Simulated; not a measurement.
# CH4AgS at 6 levels of theory: results, times and hardware

CH4AgS (SMILES CS.[Ag+]) has 7 atoms, and is taken here with a charge of +1 and with spin multiplicity 1. A run at the CCSD(T)/def2-TZVPPD level (212 basis functions) finished in 2.1 min, on 4 threads of an Arm Neoverse V1.

Neighbour distances: C–S 1.81 Å, S–H 1.35 Å, C–H 1.09 Å. No bond of normal length joins Ag and CH4S, which come within 4.74 Å. Single points, run with an electronic-structure code. Settings: def2-TZVPPD (212 functions); core potential. Each run used 4 threads of an Arm Neoverse V1.
- PBE-D4: 3.8 s; energy −585.21613 hartree
- r²SCAN-D4: 8.0 s; energy −585.42240 hartree
- B3LYP-D4: 7.0 s; energy −585.51379 hartree
- PBE0-D4: 4.2 s; energy −585.24010 hartree, HOMO–LUMO gap 1.27 eV
- ωB97M-V: 8.5 s; energy −585.31603 hartree
- CCSD(T) (6 frozen orbitals): 2.1 min; energy −584.66571 hartree, correlation energy −1.01983 hartree

With matching settings and hardware, r²SCAN-D4 took about 2.1 times as long as PBE-D4, ωB97M-V about 2.3 times and CCSD(T) about 34 times. No ratio to PBE-D4 is drawn for PBE0-D4, because of possibly different loads on the hosts.

The CCSD(T) run was launched with `dft run in.yaml --threads 4 --pin off --events-out ev --progress --plain --max-ram 9574MiB`.

Each time is the wall time of a single run on a shared host, where other jobs can slow it. The times of the program are those of a development build of December 2026. Unless noted, its times include a search for a lower state from other starts. Results belong to these settings; their convergence is not shown here.
